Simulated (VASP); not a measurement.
# The cost of calculations on LaAgO3

The system is a crystal of composition LaAgO3. A relaxation of cell and atoms at the r²SCAN level (5 atoms, 6×6×6 k mesh) finished in 22 min in VASP, with 1 MPI rank on an Intel Xeon.

Starting cell: 5 atoms, space group Pm-3m, edges of 4.108 Å, angles of 90°, 13.87 Å³ per atom. Relaxations of cell and atoms, run with VASP 6.6.1. Settings: a 6×6×6 k mesh; no spin polarisation.

| Method | Basis | Relaxed volume (Å³/atom) | Gap (eV) | Wall time | Hardware |
| --- | --- | --- | --- | --- | --- |
| PBEsol | PAW (Ag, La, O), 600 eV | 13.10 | none | 2.4 min | 1 MPI rank, AMD EPYC 7R13 (Zen 3) |
| r²SCAN | PAW (Ag, La, O), 660 eV | 13.37 | none | 22 min | 1 MPI rank, Intel Xeon |

No cost ratio is given, since the runs differ in hardware and settings. The time of r²SCAN includes a first relaxation with PBE, which took 2.3 min.

Each step of the r²SCAN run was launched with `mpirun -np 1 vasp_std > vasp.out`.

Each time is the wall time of a single run on a host shared with other jobs, which makes it rough. Results belong to these settings; their convergence is not shown here.
